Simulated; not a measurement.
C2H8GaN at 2 levels of theory: results, times and hardware

C2H8GaN has 12 atoms, and is taken here with a charge of +1 and with spin multiplicity 2. A run at the B97/aug-pcseg-2 level (381 basis functions) needed 31 s, on 4 threads of an AMD EPYC 7B13 (Zen 3). Every run below took under a minute.

Neighbour distances include: Ga–N 1.82 Å, Ga–C 1.96 Å, C–N 1.44 Å, Ga–H 1.57 Å. Single points, computed with an electronic-structure code. Settings: unrestricted. Each one ran with 4 threads of an AMD EPYC 7B13 (Zen 3).

Method    Basis                        Energy (hartree)  Wall time  Notes
B97       aug-pcseg-2 (381 functions)  −2060.28453       31 s       also forces
r²SCAN50  cc-pVDZ (109 functions)      −2060.13452       3.4 s

No cost ratio is given, since the runs differ in settings.

The B97/aug-pcseg-2 run was launched with:
    dft run in.yaml --threads 4 --pin off --events-out ev --progress --plain --max-ram 10444MiB

Times are wall-clock times, each measured once on a host shared with other jobs, which makes it rough. The times of the program are those of a development build of December 2026. Unless noted, its times include a search for a lower state from other starts. Results belong to these settings; their convergence is not shown here.
